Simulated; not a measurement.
# How long does PBE0 take for C2H6BeO?

C2H6BeO (SMILES C[CH2][Be][OH]) has 10 atoms, and is taken here as neutral and with spin multiplicity 3, which need not be its ground state. A run at the PBE0/def2-TZVPD level (190 basis functions) took 27 s, on 1 thread of an Arm Neoverse V1. Every run below took under a minute.

Neighbour distances include: C–C 1.55 Å, Be–O 1.42 Å, Be–C 1.70 Å, O–H 0.96 Å. Single point, run with an electronic-structure code. Settings: def2-TZVPD (190 functions); unrestricted. PBE0 took 27 s on 1 thread of an Arm Neoverse V1. Result: energy −169.47972 hartree.

Another geometry was used too. Neighbour distances include: C–C 1.54 Å, Be–O 1.37 Å, Be–C 1.74 Å, O–H 0.94 Å. Single point, run with an electronic-structure code. Settings: def2-SVP (81 functions); unrestricted; no search from other starts. r²SCAN-D4 took 5.1 s on 1 thread of an Arm Neoverse V1. Result: energy −169.37501 hartree.

The PBE0/def2-TZVPD run was launched with `dft run input.yaml --threads 1 --pin off --max-ram 2610MiB --events-out events.jsonl --progress --plain --runs-dir runs`.

Times are wall-clock times, each measured once on a host shared with other jobs, which makes it rough. The times of the program are those of a development build of December 2026. Unless noted, its times include a search for a lower state from other starts. Results belong to these settings; their convergence is not shown here.
